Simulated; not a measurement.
# How long does CCSD(T) take for C3H6SSe?

C3H6SSe (SMILES C[Se]CC=S) has 11 atoms, and is taken here as neutral and with spin multiplicity 1. A run at the CCSD(T)/def2-TZVPP level (267 basis functions) needed 5.9 min, on 4 threads of an Arm Neoverse V1. Every run below took under ten minutes.

Neighbour distances: C–Se 1.94 to 1.97 Å, C–S 1.62 Å, C–C 1.47 Å, C–H 1.09 Å. Single points, computed with an electronic-structure code. Each one ran with 4 threads of an Arm Neoverse V1.

| Method | Basis | Energy (hartree) | Correlation energy (hartree) | HOMO–LUMO gap (eV) | Dipole (D) | Wall time | Notes |
| --- | --- | --- | --- | --- | --- | --- | --- |
| PBE-D4 | def2-TZVPP (267 functions) | −2917.02788 | – | 2.13 | 1.82 | 3.5 s | also forces |
| r²SCAN-D4 | def2-TZVPP (267 functions) | −2917.59974 | – | 2.44 | 1.83 | 7.0 s | also forces |
| B3LYP-D4 | def2-TZVPP (267 functions) | −2917.78337 | – | 3.79 | 1.69 | 8.0 s | also forces |
| PBE0-D4 | def2-TZVPP (267 functions) | −2917.14834 | – | 4.19 | – | 4.8 s |  |
| ωB97X-V | def2-TZVPP (267 functions) | −2917.38999 | – | 8.64 | – | 12 s |  |
| B2PLYP | def2-TZVPP (267 functions) | −2917.09217 | – | – | – | 10 s | 17 frozen orbitals |
| MP2 | def2-QZVPP (510 functions) | −2915.86809 | −1.30792 | – | – | 45 s | 17 frozen orbitals |
| CCSD(T) | def2-TZVPP (267 functions) | −2915.54209 | −1.04587 | – | – | 5.9 min | 17 frozen orbitals |

On like hardware and at like settings, r²SCAN-D4/def2-TZVPP took about 2.0 times as long as PBE-D4/def2-TZVPP, and B3LYP-D4/def2-TZVPP about 2.3 times. No ratio to PBE-D4/def2-TZVPP is drawn for the other higher levels, since the runs differ in settings.

The CCSD(T)/def2-TZVPP run was launched with `dft run in.yaml --threads 4 --pin off --events-out ev --progress --plain --max-ram 10444MiB`.

Times are wall-clock times, each measured once on a host shared with other jobs, which makes it rough. The times of the program are those of a development build of December 2026. Unless noted, its times include a search for a lower state from other starts. Results belong to these settings; their convergence is not shown here.
